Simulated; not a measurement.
# How long does r²SCAN take for C5H10BFO?

C5H10BFO (SMILES BOC=C(C)CCF) has 18 atoms, and is taken here as neutral and with spin multiplicity 1. A run at the r²SCAN-D4/def2-SVP level (162 basis functions) finished in 1.9 s, on 4 threads of an Arm Neoverse V2. Every run below took under ten seconds.

Neighbour distances include: C–F 1.38 Å, C–O 1.36 Å, B–O 1.33 Å, C–C 1.33 to 1.53 Å. Single points, run with an electronic-structure code. Hardware for each run: 4 threads of an Arm Neoverse V2.

| Method | Basis | Energy (hartree) | Wall time | Notes |
| --- | --- | --- | --- | --- |
| r²SCAN-D4 | def2-SVP (162 functions) | −395.95171 | 1.9 s | no search from other starts |
| HF | STO-3G (50 functions) | −389.12349 | 0.18 s |  |

No ratio is drawn from the two times, since the runs differ in settings.

The r²SCAN-D4/def2-SVP run was launched with `dft run input.yaml --threads 4 --pin off --max-ram 7830MiB --events-out events.jsonl --progress --plain --runs-dir runs`.

Times are wall-clock times, each measured once on a host shared with other jobs, which makes it rough. The times of the program are those of a development build of December 2026. Unless noted, its times include a search for a lower state from other starts. Results belong to these settings; their convergence is not shown here.
